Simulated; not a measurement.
# Timings for HfTi23O48: PBEsol and HSE06

The system is a supercell of composition HfTi23O48. A relaxation of the atoms at the HSE06 level (72 atoms, 1×1×1 shifted k mesh) took 25 s, on one NVIDIA GB200 GPU and 8 threads of an Arm Neoverse V2. Every run below took under a minute.

Starting cell: 72 atoms, edges of 9.183, 9.183 and 8.817 Å, angles of 90°, 10.33 Å³ per atom. Relaxation of the atoms, computed with an electronic-structure code. Further output: populations and analysis of states. Settings: plane waves to 420 eV with PAW; a 1×1×1 shifted k mesh; no spin polarisation; symmetry off. HSE06 took 25 s on one NVIDIA GB200 GPU and 8 threads of an Arm Neoverse V2. Result: gap 3.78 eV.

Starting cell: 72 atoms, edges of 9.183, 9.183 and 8.817 Å, angles of 90°, 10.33 Å³ per atom. Its atoms' positions may differ from those above. Relaxation of the atoms, computed with an electronic-structure code. Further output: populations. Settings: plane waves to 420 eV with PAW; a 1×1×1 shifted k mesh; no spin polarisation; symmetry off. PBEsol took 3.5 s on one NVIDIA GB200 GPU and 8 threads of an Arm Neoverse V2. Result: gap 2.20 eV.

The HSE06 run was launched with `dft run in.yaml --threads 8 --pin off --max-ram 118750MiB --runs-dir r --events-out ev --progress --plain --backend cuda --devices 0, --max-vram 170GiB`.

Each time is the wall time of a single run on a host shared with other jobs, which makes it rough. Other jobs may have used the GPU too. The program was a development build of December 2026, and later builds may differ in speed. Gaps lie between the cell's highest filled and lowest empty level on the k mesh. The 1×1×1 mesh is coarse, and a denser one would cost more. The results hold for the settings shown, and need not be converged.
